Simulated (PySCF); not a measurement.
The cost of calculations on C7H14Si2

C7H14Si2 (SMILES CCCC1=C[SiH2]C=C[SiH2]1) has 23 atoms, and is taken here as neutral and with spin multiplicity 1. An NMR calculation at the PBE0/pcSseg-1 level (237 basis functions) finished in 1.7 min in PySCF, on 1 thread of an Arm Neoverse N1. Every run below took under five minutes.

Neighbour distances: Si–C 1.87 to 1.89 Å, C–C 1.35 to 1.53 Å, Si–H 1.50 Å, C–H 1.10 to 1.11 Å. NMR calculations, computed with PySCF 2.14.0 (with in-house routines). Settings: pcSseg-1 (237 functions); density fitting. Each one ran with 1 thread of an Arm Neoverse N1.

Method  Mean C shielding (ppm)  Mean H shielding (ppm)  HOMO–LUMO gap (eV)  Wall time  Notes
PBE     78.9                    27.57                   4.59                2.0 min
PBE0    82.7                    27.68                   6.59                1.7 min    continuum solvent, chloroform

No cost ratio is given, since the runs differ in settings.

Each time is the wall time of a single run on a host shared with other jobs, which makes it rough. The results hold for the settings shown, and need not be converged.
